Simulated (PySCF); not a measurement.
C5H11FN at 2 levels of theory: results, times and hardware

C5H11FN (SMILES FC1CCC[NH2+]C1) has 18 atoms, and is taken here with a charge of +1 and with spin multiplicity 1. A TDDFT calculation at the PBE0/def2-SVPD level (231 basis functions) took 43 s in PySCF, on 1 thread of an Arm Neoverse V2. Every run below took under a minute.

Neighbour distances include: C–F 1.38 Å, C–N 1.48 to 1.49 Å, C–C 1.52 to 1.53 Å, N–H 1.03 Å. TDDFT calculations with polarisability, computed with PySCF 2.14.0 (with in-house routines). Settings: density fitting. Hardware for each run: 1 thread of an Arm Neoverse V2.

Method  Basis                      Lowest singlet excitation (eV)  HOMO–LUMO gap (eV)  Wall time  Notes
OPBE    STO-3G (46 functions)      7.74                            7.68                9.5 s      1 singlet
PBE0    def2-SVPD (231 functions)  8.40                            9.49                43 s       6 singlets and 2 triplets

No cost ratio is given, since the runs differ in settings.

Each time is the wall time of a single run on a host shared with other jobs, which makes it rough. Results belong to these settings; their convergence is not shown here.
